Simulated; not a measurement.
# C4H6BN at 3 levels of theory: results, times and hardware

C4H6BN (SMILES Bc1cc[nH]c1) has 12 atoms, and is taken here as neutral and with spin multiplicity 1. A run at the CCSD(T)/def2-SVP level (114 basis functions) finished in 6.3 s, on 2 threads of an Intel Xeon 6975P-C (Granite Rapids). Every run below took under ten seconds.

Neighbour distances include: C–N 1.36 to 1.39 Å, C–C 1.37 to 1.45 Å, B–C 1.52 Å, N–H 1.01 Å. Single points, run with an electronic-structure code. Each run used 2 threads of an Intel Xeon 6975P-C (Granite Rapids).
- MP2 (def2-TZVPP, 270 functions; 6 frozen orbitals): 5.4 s; energy −235.10189 hartree, correlation energy −0.93981 hartree
- CCSD(T) (def2-SVP, 114 functions; 6 frozen orbitals): 6.3 s; energy −234.75243 hartree, correlation energy −0.84689 hartree

No ratio is drawn from the two times, since the runs differ in settings.

Another geometry was used too. Neighbour distances include: C–N 1.35 to 1.37 Å, C–C 1.36 to 1.43 Å, B–C 1.52 Å, N–H 1.01 Å. Single point, run with an electronic-structure code. Settings: def2-SVP (114 functions); no search from other starts. r²SCAN-D4 took 1.1 s on 2 threads of an Intel Xeon 6975P-C (Granite Rapids). Result: energy −235.30016 hartree, HOMO–LUMO gap 4.00 eV.

The CCSD(T)/def2-SVP run was launched with `dft run input.yaml --threads 2 --pin off --max-ram 5220MiB --events-out events.jsonl --progress --plain --runs-dir runs`.

Times are wall-clock times, each measured once on a shared host, where other jobs can slow it. The times of the program are those of a development build of December 2026. Unless noted, its times include a search for a lower state from other starts. The results hold for the settings shown, and need not be converged.
